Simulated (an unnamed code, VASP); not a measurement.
# What PBEsol and HSE06 cost for B48N47

The system is a supercell of composition B48N47 with a charge of −1 per cell. A run at the HSE06 level (95 atoms, 1×1×1 shifted k mesh) needed 38 min in VASP, with 1 MPI rank on an AMD EPYC 7R43 (Zen 3).

Cell: 95 atoms, edges of 7.623, 8.802 and 8.407 Å, angles of 90°, 5.94 Å³ per atom. Single points with forces and stress, run with VASP 6.6.1. Settings: plane waves to 520 eV with PAW (B, N); a 1×1×1 shifted k mesh; no spin polarisation; symmetry off.

| Method | Largest force (eV/Å) | Wall time | Hardware | Notes |
| --- | --- | --- | --- | --- |
| PBEsol | 0.042 | 9.0 min | 1 MPI rank, Intel Xeon Platinum 8375C (Ice Lake) | also fields on a grid |
| HSE06 | 0.244 | 38 min | 1 MPI rank, AMD EPYC 7R43 (Zen 3) | PRECFOCK = Fast |

No cost ratio is given, since the runs differ in hardware and settings. The time of HSE06 includes a first step with PBE, which took 6.5 min. A busy host probably lengthened the run of HSE06.

The cell is the same as above. Single point with forces, populations and analysis of states, run with the unnamed code. Settings: plane waves to 420 eV with PAW; a 1×1×1 shifted k mesh; no spin polarisation; symmetry off. HSE06 result: gap 3.07 eV, largest force 0.265 eV/Å.

Each step of the HSE06 (VASP) run was launched with `mpirun -np 1 vasp_std > vasp.out`.

Each time is the wall time of a single run on a shared host, where other jobs can slow it. Gaps lie between the cell's highest filled and lowest empty level on the k mesh. The 1×1×1 mesh is coarse, and a denser one would cost more. The results hold for the settings shown, and need not be converged.
